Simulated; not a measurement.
How long does RPA@PBE take for CH3B2ClO2?

CH3B2ClO2 (SMILES O=BCl.[BH3-]C#[O+]) has 9 atoms, and is taken here as neutral and with spin multiplicity 1. A run at the RPA@PBE/pcseg-1 level (103 basis functions) took 9.0 s, on 1 thread of an Intel Xeon at 2.5 GHz (Skylake/Cascade Lake). Every run below took under a minute.

Neighbour distances include: B–Cl 1.64 Å, C–O 1.14 Å, B–O 1.19 Å, B–C 1.47 Å. No bond of normal length joins BOCl and CH3BO, which come within 2.16 Å. Single points, computed with an electronic-structure code. Each one ran with 1 thread of an Intel Xeon at 2.5 GHz (Skylake/Cascade Lake).

Method   Basis                        Energy (hartree)  Correlation energy (hartree)  Wall time  Notes
PBE      aug-cc-pVDZ (169 functions)  −699.86836        –                             9.3 s
B97M-V   aug-cc-pVDZ (169 functions)  −700.20609        –                             33 s
BHLYP    pcseg-1 (103 functions)      −700.10794        –                             7.2 s
ωB97M-V  aug-cc-pVDZ (169 functions)  −700.23903        –                             38 s
RPA@PBE  pcseg-1 (103 functions)      −699.33948        −1.24222                      9.0 s      10 frozen orbitals

On like hardware and at like settings, ωB97M-V/aug-cc-pVDZ took about 4.1 times as long as PBE/aug-cc-pVDZ. No ratio to PBE/aug-cc-pVDZ is drawn for B97M-V/aug-cc-pVDZ, BHLYP/pcseg-1 or RPA@PBE/pcseg-1, since the runs differ in settings.

The RPA@PBE/pcseg-1 run was launched with:
    dft run job.yaml --threads 1 --pin off --max-ram 2610MiB --events-out events.jsonl --progress --plain --runs-dir runs

Each time is the wall time of a single run on a shared host, where other jobs can slow it. The program was a development build of December 2026, and later builds may differ in speed. Unless noted, its times include a search for a lower state from other starts. Results belong to these settings; their convergence is not shown here.
